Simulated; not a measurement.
# GaH2Cl2: results and run times by method

GaH2Cl2 has 5 atoms, and is taken here as neutral and with spin multiplicity 2. A geometry optimisation at the PBE0/def2-SVP level (78 basis functions) took 97 s, on 2 threads of an Arm Neoverse V1. Every run below took under five minutes.

Neighbour distances at the start: Ga–Cl 2.22 Å, Ga–H 1.55 Å. No bond of normal length joins GaH2Cl and Cl, which come within 3.24 Å. Geometry optimisation, run with an electronic-structure code. Settings: def2-SVP (78 functions); unrestricted. PBE0 took 97 s on 2 threads of an Arm Neoverse V1. Result: energy −2845.36905 hartree, dipole 1.11 D.

Neighbour distances at the start: Ga–Cl 2.22 Å, Ga–H 1.56 Å. No bond of normal length joins GaH2Cl and Cl, which come within 3.23 Å. Geometry optimisation, run with an electronic-structure code. Settings: def2-SVP (78 functions); unrestricted. PBE took 49 s on 2 threads of an Arm Neoverse V2. Result: energy −2845.22420 hartree, dipole 3.64 D.

The PBE0 run was launched with `dft run input.yaml --threads 2 --pin off --max-ram 3072MiB --backend cpu --events-out ev --progress --plain --runs-dir out`.

Times are wall-clock times, each measured once on a shared host, where other jobs can slow it. The times of the program are those of a development build of December 2026. Unless noted, its times include a search for a lower state from other starts. The results hold for the settings shown, and need not be converged.
